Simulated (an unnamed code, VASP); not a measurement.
Timings for Sr3SnO: PBE, HSE06 and more

The system is a crystal of composition Sr3SnO. A run at the HSE06 level (5 atoms, 3×3×3 k mesh) took 26 min in VASP, with 1 MPI rank on an Intel Xeon Platinum 8375C (Ice Lake).

Cell: 5 atoms, space group Pm-3m, edges of 5.120 Å, angles of 90°, 26.85 Å³ per atom. Single points, run with VASP 6.6.1. Settings: no spin polarisation.

Method   Basis                         k mesh  Gap (eV)  Pressure (GPa)  Wall time  Hardware                                          Notes
PBE      PAW (O, Sn_d, Sr_sv), 520 eV  5×5×5   none      1.6             33 s       1 MPI rank, Intel Xeon Platinum 8375C (Ice Lake)
r²SCAN   PAW (O, Sn_d, Sr_sv), 660 eV  5×5×5   none      0.9             4.0 min    1 MPI rank, AMD EPYC 7R13 (Zen 3)                 also fields on a grid
HSE06    PAW (O, Sn_d, Sr_sv), 520 eV  3×3×3   0.16      1.0             26 min     1 MPI rank, Intel Xeon Platinum 8375C (Ice Lake)  also fields on a grid
r²SCANh  PAW (O, Sn_d, Sr_sv), 520 eV  3×3×3   0.39      0.9             18 min     1 MPI rank, Intel Xeon Platinum 8375C (Ice Lake)  PRECFOCK = Fast

No ratio to PBE is drawn for r²SCAN, HSE06 or r²SCANh, since the runs differ in hardware or settings. The times of r²SCAN, HSE06 and r²SCANh include a first step with PBE, which took 50 s, 21 s and 33 s.

Starting cell: 5 atoms, space group Pm-3m, edges of 5.173 Å, angles of 90°, 27.68 Å³ per atom. Relaxations of cell and atoms, run with the unnamed code. Settings: a 4×4×4 k mesh; no spin polarisation. Hardware for each run: 4 threads of an AMD EPYC 7R43 (Zen 3).

Method  Basis        Relaxed volume (Å³/atom)  Gap (eV)
PBEsol  PAW, 420 eV  26.40                     none
r²SCAN  PAW, 500 eV  27.27                     0.05

Each step of the HSE06 run was launched with:
    mpirun -np 1 vasp_std > vasp.out

Each time is the wall time of a single run on a host shared with other jobs, which makes it rough. The unnamed code was a development build of December 2026. Gaps are read on the k mesh, which can miss the band edges. The results hold for the settings shown, and need not be converged.
